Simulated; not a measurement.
# The cost of calculations on MgSi31

The system is a supercell of composition MgSi31. A run at the HSE06 level (32 atoms, 1×1×1 shifted k mesh) needed 21 s, on one NVIDIA H100 GPU and 2 threads of an AMD EPYC 7R13 (Zen 3), building on an earlier run.

Cell: 32 atoms, edges of 9.474 Å, angles of 109.5°, 20.46 Å³ per atom. Single points with forces, computed with an electronic-structure code. Settings: a 1×1×1 shifted k mesh; no spin polarisation. Each one ran with one NVIDIA H100 GPU and 2 threads of an AMD EPYC 7R13 (Zen 3).

| Method | Basis | Gap (eV) | Largest force (eV/Å) | Wall time | Notes |
| --- | --- | --- | --- | --- | --- |
| LDA | PAW (an earlier set), 420 eV | 0.03 | 0.041 | 7.2 s |  |
| PBE | PAW (an earlier set), 550 eV | 0.04 | 0.008 | 5.2 s |  |
| r²SCAN | PAW (an earlier set), 500 eV | 0.06 | 0.064 | 7.3 s |  |
| HSE06 | PAW (an earlier set), 420 eV | – | 0.128 | 21 s | started from an earlier run; also populations and analysis of states |

No ratio to PBE is drawn for r²SCAN or HSE06, since the runs differ in settings. At one k point in this cell, the results of HSE06 may be off.

Each time is the wall time of a single run on a shared host, where other jobs can slow it. Other jobs may have used the GPU too. The times of the program are those of a development build of December 2026. Gaps lie between the cell's highest filled and lowest empty level on the k mesh. The 1×1×1 mesh is coarse, and a denser one would cost more. Results belong to these settings; their convergence is not shown here.
